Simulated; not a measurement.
# Timings for BeSi53O108: PBEsol and HSE06

The system is a supercell of composition BeSi53O108. A run at the HSE06 level (162 atoms, 1×1×1 shifted k mesh) needed 4.6 min, on one NVIDIA GB300 GPU and 8 threads of an Arm Neoverse V2. Every run below took under five minutes.

Cell: 162 atoms, edges of 14.852, 14.852 and 10.886 Å, angles of 90°, 90° and 120°, 12.84 Å³ per atom. Single point with forces, populations and analysis of states, run with an electronic-structure code. Settings: plane waves to 420 eV with PAW; a 1×1×1 shifted k mesh; spin-polarised; symmetry off. HSE06 took 4.6 min on one NVIDIA GB300 GPU and 8 threads of an Arm Neoverse V2. Result: gap 1.92 eV, largest force 0.850 eV/Å, net moment 2.00 μB.

The forces show that the atoms are well away from equilibrium.

Starting cell: 162 atoms, edges of 14.852, 14.852 and 10.886 Å, angles of 90°, 90° and 120°, 12.84 Å³ per atom. Its atoms' positions may differ from those above. Relaxation of the atoms, run with an electronic-structure code. Further output: populations. Settings: plane waves to 420 eV with PAW; a 1×1×1 shifted k mesh; spin-polarised; symmetry off. PBEsol took 61 s on one NVIDIA GB300 GPU and 8 threads of an Arm Neoverse V2. Result: gap 0.27 eV, net moment 2.00 μB.

The HSE06 run was launched with `dft run in.yaml --threads 8 --pin off --max-ram 118750MiB --runs-dir r --events-out ev --progress --plain --backend cuda --devices 0,`.

Each time is the wall time of a single run on a host shared with other jobs, which makes it rough. Other jobs may have used the GPU too. The times of the program are those of a development build of December 2026. With spin, its times can include a search for a lower state. Gaps lie between the cell's highest filled and lowest empty level on the k mesh. Results belong to these settings; their convergence is not shown here.
